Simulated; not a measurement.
# Timings for SiNHOBrCl: MP2 and CCSD(T)

SiNHOBrCl (SMILES O=N[SiH](Cl)Br) has 6 atoms, and is taken here as neutral and with spin multiplicity 3, which need not be its ground state. A run at the CCSD(T)/def2-SVP level (101 basis functions) finished in 2.2 min, on 1 thread of an AMD EPYC (Zen 3). Every run below took under five minutes.

Neighbour distances include: Si–Br 2.21 Å, Si–Cl 2.05 Å, Si–N 1.75 Å, N–O 1.20 Å. Single points, run with an electronic-structure code. Settings: unrestricted. Hardware for each run: 1 thread of an AMD EPYC (Zen 3).
- MP2 (def2-TZVPP, 208 functions; 21 frozen orbitals): 45 s; energy −3451.83155 hartree, correlation energy −0.96593 hartree
- CCSD(T) (def2-SVP, 101 functions; 21 frozen orbitals): 2.2 min; energy −3450.93449 hartree, correlation energy −0.81281 hartree

No ratio is drawn from the two times, since the runs differ in settings.

The CCSD(T)/def2-SVP run was launched with `dft run input.yaml --threads 1 --pin off --max-ram 2610MiB --events-out events.jsonl --progress --plain --runs-dir runs`.

Each time is the wall time of a single run on a shared host, where other jobs can slow it. The times of the program are those of a development build of December 2026. Unless noted, its times include a search for a lower state from other starts. The results hold for the settings shown, and need not be converged.
